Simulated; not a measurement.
# How long does HSE06 take for Ga3AlAs4?

The system is a periodic cell of composition Ga3AlAs4. A run at the HSE06 level (96 atoms, 1×1×1 shifted k mesh) needed 2.4 min, on one NVIDIA GB300 GPU and 8 threads of an Arm Neoverse V2. Every run below took under five minutes.

Cell: 96 atoms, space group P1, edges of 11.962, 13.835 and 13.160 Å, angles of 90°, 22.69 Å³ per atom. Single point with forces, populations and analysis of states, computed with an electronic-structure code. Settings: plane waves to 420 eV with PAW; a 1×1×1 shifted k mesh; no spin polarisation; symmetry off. HSE06 took 2.4 min on one NVIDIA GB300 GPU and 8 threads of an Arm Neoverse V2. Result: gap 2.14 eV, largest force 0.069 eV/Å.

Starting cell: 96 atoms, space group P1, edges of 11.978, 13.831 and 13.145 Å, angles of 90°, 22.69 Å³ per atom. Relaxation of the atoms and part of the cell, computed with an electronic-structure code. Further output: populations. Settings: plane waves to 420 eV with PAW; a 1×1×1 shifted k mesh; no spin polarisation; symmetry off. PBEsol took 13 s on one NVIDIA GB300 GPU and 8 threads of an Arm Neoverse V2. Result: relaxed volume 22.69 Å³/atom, gap 1.35 eV.

The HSE06 run was launched with `dft run in.yaml --threads 8 --pin off --max-ram 118750MiB --runs-dir r --events-out ev --progress --plain --backend cuda --devices 0,`.

Times are wall-clock times, each measured once on a host shared with other jobs, which makes it rough. Other jobs may have used the GPU too. The times of the program are those of a development build of December 2026. Gaps are read on the k mesh, which can miss the band edges. The results hold for the settings shown, and need not be converged.
